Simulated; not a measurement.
C16H10: results and run times by method

C16H10 has 26 atoms, and is taken here with a charge of −1 and with spin multiplicity 2. A run at the PBE0-D4/def2-SVP level (274 basis functions) finished in 26 s, on 4 threads of an AMD EPYC 7R43 (Zen 3).

Neighbour distances: C–C 1.37 to 1.44 Å, C–H 1.09 Å. Single points, computed with an electronic-structure code. Settings: def2-SVP (274 functions); unrestricted; no search from other starts. Each run used 4 threads of an AMD EPYC 7R43 (Zen 3).

Method   Energy (hartree)  Wall time  Notes
PBE-D4   −614.61165        9.5 s      started from an earlier run
PBE0-D4  −614.66440        26 s

No ratio is drawn from the two times, since the runs differ in settings. The highest filled level lies above zero in at least one run, where the extra charge is then held only by the finite basis.

The PBE0-D4 run was launched with:
    dft run in.yaml --threads 4 --pin off --events-out ev --progress --plain --max-ram 9574MiB

Times are wall-clock times, each measured once on a host shared with other jobs, which makes it rough. The program was a development build of December 2026, and later builds may differ in speed. The results hold for the settings shown, and need not be converged.
